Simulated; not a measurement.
# What PBE and CCSD(T) cost for Al2I6

Al2I6 has 8 atoms, and is taken here as neutral and with spin multiplicity 1. A run at the CCSD(T)/def2-SVP level (158 basis functions) took 45 s, on 8 threads of an Intel Xeon Platinum 8259CL (Cascade Lake). Every run below took under a minute.

Neighbour distances: Al–I 2.47 to 2.66 Å. Single points, run with an electronic-structure code. Settings: core potential. Hardware for each run: 8 threads of an Intel Xeon Platinum 8259CL (Cascade Lake).

| Method | Basis | Energy (hartree) | Wall time | Notes |
| --- | --- | --- | --- | --- |
| LDA | def2-TZVPP | −2266.97069 | 3.8 s | also forces |
| PBE-D4 | def2-TZVPP | −2271.21226 | 4.8 s | also forces |
| B97M-V | def2-TZVPP | −2271.31654 | 17 s | also forces |
| r²SCAN-D4 | def2-TZVPP | −2272.19377 | 9.2 s | also forces |
| B3LYP-D4 | def2-TZVPP | −2272.16785 | 16 s | also forces |
| PBE0-D4 | def2-TZVPP | −2271.41818 | 15 s | also forces |
| ωB97M-V | def2-TZVPP | −2271.41641 | 30 s | also forces |
| B2PLYP | def2-TZVPP | −2270.29923 | 19 s |  |
| MP2 | def2-TZVPP | −2267.36590 | 16 s |  |
| CCSD(T) | def2-SVP (158 functions) | −2264.89508 | 45 s |  |

On like hardware and at like settings, r²SCAN-D4/def2-TZVPP took about 1.9 times as long as PBE-D4/def2-TZVPP, and ωB97M-V/def2-TZVPP about 6.3 times. No ratio to PBE-D4/def2-TZVPP is drawn for B2PLYP/def2-TZVPP, MP2/def2-TZVPP or CCSD(T)/def2-SVP, since the runs differ in settings.

The CCSD(T)/def2-SVP run was launched with `dft run input.yaml --threads 8 --pin off --max-ram 18432MiB --backend cpu --events-out ev --progress --plain --runs-dir out`.

Each time is the wall time of a single run on a host shared with other jobs, which makes it rough. The times of the program are those of a development build of December 2026. Unless noted, its times include a search for a lower state from other starts. The results hold for the settings shown, and need not be converged.
